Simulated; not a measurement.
# Timings for Zn3S3: PBE, CCSD(T) and more

Zn3S3 has 6 atoms, and is taken here with a charge of +1 and with spin multiplicity 2. A run at the CCSD(T)/def2-SVP level (147 basis functions) finished in 1.8 min, on 4 threads of an Intel Xeon Platinum 8259CL (Cascade Lake), building on an earlier run. Every run below took under five minutes.

Neighbour distances: Zn–Zn 2.84 Å, Zn–S 2.19 Å. Single points, run with an electronic-structure code. Settings: unrestricted; no search from other starts. Each run used 4 threads of an Intel Xeon Platinum 8259CL (Cascade Lake).

| Method | Basis | Energy (hartree) | Correlation energy (hartree) | Wall time | Notes |
| --- | --- | --- | --- | --- | --- |
| PBE-D4 | def2-TZVP (255 functions) | −6531.41420 | – | 12 s | started from an earlier run |
| BHLYP-D4 | def2-TZVP (255 functions) | −6532.57102 | – | 46 s | started from an earlier run |
| PBE0-D4 | def2-TZVP (255 functions) | −6531.54709 | – | 52 s |  |
| CCSD(T) | def2-SVP (147 functions) | −6526.05833 | −1.25187 | 1.8 min | 42 frozen orbitals; started from an earlier run |

No ratio to PBE-D4/def2-TZVP is drawn for BHLYP-D4/def2-TZVP, PBE0-D4/def2-TZVP or CCSD(T)/def2-SVP, because of different settings or a start from an earlier run.

The CCSD(T)/def2-SVP run was launched with `dft run in.yaml --threads 4 --pin off --events-out ev --progress --plain --max-ram 8704MiB`.

Times are wall-clock times, each measured once on a host shared with other jobs, which makes it rough. The times of the program are those of a development build of December 2026. The results hold for the settings shown, and need not be converged.
